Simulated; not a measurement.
# Si16N15O8: results and run times by method

The system is a supercell of composition Si16N15O8. A run at the PBE0 level (39 atoms, 1×1×1 shifted k mesh) finished in 4.2 min, on 8 threads of an Arm Neoverse N1, building on an earlier run. Every run below took under five minutes.

Cell: 39 atoms, edges of 7.355, 10.161 and 10.489 Å, angles of 41.7°, 66.8° and 71.5°, 12.28 Å³ per atom. Single points with forces, computed with an electronic-structure code. Settings: plane waves to 420 eV with PAW (an earlier set); a 1×1×1 shifted k mesh; spin-polarised; total moment held. Hardware for each run: 8 threads of an Arm Neoverse N1.
- PBEsol: 9.5 s; gap 0.13 eV, largest force 1.913 eV/Å, net moment 1.00 μB
- PBE0 (started from an earlier run): 4.2 min; gap 1.90 eV, largest force 1.966 eV/Å, net moment 1.00 μB

No ratio is drawn from the two times, since the runs differ in settings. From PBEsol to PBE0 the gap goes from 0.13 to 1.90 eV. The forces show that the atoms are well away from equilibrium.

The PBE0 run was launched with `dft run input.yaml --threads 8 --pin off --max-ram 18841MiB --backend cpu --events-out ev --progress --plain --runs-dir out`.

Each time is the wall time of a single run on a shared host, where other jobs can slow it. The times of the program are those of a development build of December 2026. With spin, its times can include a search for a lower state. Gaps lie between the cell's highest filled and lowest empty level on the k mesh. The 1×1×1 mesh is coarse, and a denser one would cost more. Results belong to these settings; their convergence is not shown here.
